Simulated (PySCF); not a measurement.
# What CAM-B3LYP and PBE0 cost for C6H9P

C6H9P (SMILES CC#CPC=CC) has 16 atoms, and is taken here as neutral and with spin multiplicity 1. An NMR calculation at the PBE0/pcSseg-1 level (171 basis functions) took 22 s in PySCF, on 1 thread of an Arm Neoverse V1. Every run below took under a minute.

Neighbour distances: C–P 1.77 to 1.83 Å, C–C 1.22 to 1.49 Å, P–H 1.43 Å, C–H 1.10 Å. TDDFT calculation with polarisability, run with PySCF 2.14.0 (with in-house routines). Settings: def2-SVPD (216 functions); density fitting; continuum solvent, methanol. CAM-B3LYP (6 singlets) took 42 s on 1 thread of an Arm Neoverse V1. Result: lowest singlet excitation 5.26 eV, HOMO–LUMO gap 8.68 eV.

The geometry is the same as above. NMR calculation, run with PySCF 2.14.0 (with in-house routines). Settings: pcSseg-1 (171 functions); density fitting; continuum solvent, tetrahydrofuran. PBE0 took 22 s on 1 thread of an Arm Neoverse V1. Result: mean C shielding 102.0 ppm, mean H shielding 27.87 ppm, HOMO–LUMO gap 6.34 eV.

Times are wall-clock times, each measured once on a shared host, where other jobs can slow it. The results hold for the settings shown, and need not be converged.
